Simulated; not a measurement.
# BPNH6OCl: results and run times by method

BPNH6OCl has 11 atoms, and is taken here as neutral and with spin multiplicity 1. A geometry optimisation at the BHLYP/def2-SVP level (108 basis functions) needed 1.7 min, on 2 threads of an Arm Neoverse V2. Every run below took under five minutes.

Neighbour distances at the start include: B–P 1.92 Å, B–O 1.36 Å, B–N 1.40 Å, Cl–H 1.33 Å. No bond of normal length joins BPNH5O and HCl, which come within 2.14 Å. Geometry optimisation, computed with an electronic-structure code. Settings: def2-SVP (108 functions). BHLYP took 1.7 min on 2 threads of an Arm Neoverse V2. Result: energy −959.63483 hartree, dipole 5.11 D.

Neighbour distances at the start include: B–P 1.93 Å, B–O 1.38 Å, B–N 1.42 Å, Cl–H 1.34 Å. No bond of normal length joins BPNH5O and HCl, which come within 2.12 Å. Geometry optimisation, run with an electronic-structure code. Settings: def2-SVP (108 functions). BLYP-D4 took 12 s on 4 threads of an Intel Xeon at 2.6 GHz (Ice Lake). Result: energy −959.66506 hartree, dipole 3.18 D.

The BHLYP run was launched with `dft run input.yaml --threads 2 --pin off --max-ram 3072MiB --backend cpu --events-out ev --progress --plain --runs-dir out`.

Times are wall-clock times, each measured once on a shared host, where other jobs can slow it. The program was a development build of December 2026, and later builds may differ in speed. Unless noted, its times include a search for a lower state from other starts. The results hold for the settings shown, and need not be converged.
